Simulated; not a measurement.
# Timings for CH5BiS: PBE, PBE0 and more

CH5BiS has 8 atoms, and is taken here with a charge of −1 and with spin multiplicity 2. A run at the PBE0-D4/def2-TZVPD level (184 basis functions) needed 4.5 s, on 4 threads of an Arm Neoverse V2, building on an earlier run. Every run below took under ten seconds.

Neighbour distances: Bi–S 2.53 Å, C–S 1.82 Å, Bi–H 1.79 to 1.80 Å, C–H 1.09 Å. Single points, run with an electronic-structure code. Settings: def2-TZVPD (184 functions); unrestricted; no search from other starts; core potential; started from an earlier run. Each one ran with 4 threads of an Arm Neoverse V2.

| Method | Energy (hartree) | Wall time |
| --- | --- | --- |
| PBE-D4 | −653.76538 | 3.4 s |
| r²SCAN-D4 | −654.00782 | 8.0 s |
| PBE0-D4 | −653.77657 | 4.5 s |

No ratio to PBE-D4 is drawn for r²SCAN-D4 or PBE0-D4, because of a start from an earlier run. The highest filled level lies above zero in at least one run, where the extra charge is then held only by the finite basis.

The PBE0-D4 run was launched with `dft run in.yaml --threads 4 --pin off --events-out ev --progress --plain --max-ram 3916MiB`.

Times are wall-clock times, each measured once on a host shared with other jobs, which makes it rough. The program was a development build of December 2026, and later builds may differ in speed. Results belong to these settings; their convergence is not shown here.
